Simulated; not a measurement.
# C2H4O2: results and run times by method

C2H4O2 (SMILES CO.[C-]#[O+]) has 8 atoms, and is taken here as neutral and with spin multiplicity 1. A run at the CCSD(T)/def2-TZVPPD level (222 basis functions) finished in 61 s, on 4 threads of an Intel Xeon Platinum 8488C (Sapphire Rapids). Every run below took under five minutes.

Neighbour distances: C–O 1.12 to 1.41 Å, O–H 0.96 Å, C–H 1.09 to 1.10 Å. No bond of normal length joins CH4O and CO, which come within 2.30 Å. Single points, run with an electronic-structure code. Each run used 4 threads of an Intel Xeon Platinum 8488C (Sapphire Rapids).

| Method | Basis | Energy (hartree) | Correlation energy (hartree) | Wall time | Notes |
| --- | --- | --- | --- | --- | --- |
| BLYP-D4 | def2-TZVPPD (222 functions) | −229.09395 | – | 1.5 s |  |
| PBE-D4 | def2-TZVPPD (222 functions) | −228.87441 | – | 1.4 s |  |
| B97M-V | def2-TZVPPD (222 functions) | −229.09059 | – | 4.2 s |  |
| r²SCAN-D4 | def2-TZVPPD (222 functions) | −229.00950 | – | 2.2 s |  |
| HF | STO-3G (24 functions) | −224.77301 | – | 0.15 s |  |
| B3LYP-D4 | def2-TZVPPD (222 functions) | −229.14940 | – | 2.2 s |  |
| HSE06-D4 | def2-TZVPPD (222 functions) | −228.86645 | – | 1.9 s |  |
| ωB97M-V | def2-TZVPPD (222 functions) | −229.06162 | – | 4.5 s |  |
| B2PLYP | def2-TZVPPD (222 functions) | −228.97714 | – | 3.8 s | 4 frozen orbitals |
| MP2 | def2-QZVPPD (390 functions) | −228.73345 | −0.84106 | 15 s | 4 frozen orbitals |
| CCSD(T) | def2-TZVPPD (222 functions) | −228.72251 | −0.83994 | 61 s | 4 frozen orbitals |

With matching settings and hardware, ωB97M-V/def2-TZVPPD took about 3.3 times as long as PBE-D4/def2-TZVPPD, B2PLYP/def2-TZVPPD about 2.8 times and CCSD(T)/def2-TZVPPD about 45 times. No ratio to PBE-D4/def2-TZVPPD is drawn for MP2/def2-QZVPPD, since the runs differ in settings.

The CCSD(T)/def2-TZVPPD run was launched with `dft run in.yaml --threads 4 --pin off --events-out ev --progress --plain --max-ram 9574MiB`.

Times are wall-clock times, each measured once on a shared host, where other jobs can slow it. The times of the program are those of a development build of December 2026. Unless noted, its times include a search for a lower state from other starts. The results hold for the settings shown, and need not be converged.
